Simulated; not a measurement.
Si96C96O at 2 levels of theory: results, times and hardware

The system is a supercell of composition Si96C96O. A run at the HSE06 level (193 atoms, 1×1×1 shifted k mesh) finished in 84 s, on one NVIDIA GB200 GPU and 8 threads of an Arm Neoverse V2.

Cell: 193 atoms, edges of 12.312, 15.994 and 10.076 Å, angles of 90°, 10.28 Å³ per atom. Single point with forces, populations and analysis of states, run with an electronic-structure code. Settings: plane waves to 420 eV with PAW; a 1×1×1 shifted k mesh; no spin polarisation; symmetry off. HSE06 took 84 s on one NVIDIA GB200 GPU and 8 threads of an Arm Neoverse V2. Result: gap 3.51 eV, largest force 0.568 eV/Å.

The forces show that the atoms are well away from equilibrium.

Starting cell: 193 atoms, edges of 12.312, 15.994 and 10.076 Å, angles of 90°, 10.28 Å³ per atom. Its atoms' positions may differ from those above. Relaxation of the atoms, run with an electronic-structure code. Further output: populations. Settings: plane waves to 420 eV with PAW; a 1×1×1 shifted k mesh; no spin polarisation; symmetry off. PBEsol took 16 s on one NVIDIA GB200 GPU and 8 threads of an Arm Neoverse V2. Result: gap 2.45 eV.

The HSE06 run was launched with:
    dft run in.yaml --threads 8 --pin off --max-ram 118750MiB --runs-dir r --events-out ev --progress --plain --backend cuda --devices 0, --max-vram 170GiB

Each time is the wall time of a single run on a shared host, where other jobs can slow it. Other jobs may have used the GPU too. The program was a development build of December 2026, and later builds may differ in speed. Gaps lie between the cell's highest filled and lowest empty level on the k mesh. The results hold for the settings shown, and need not be converged.
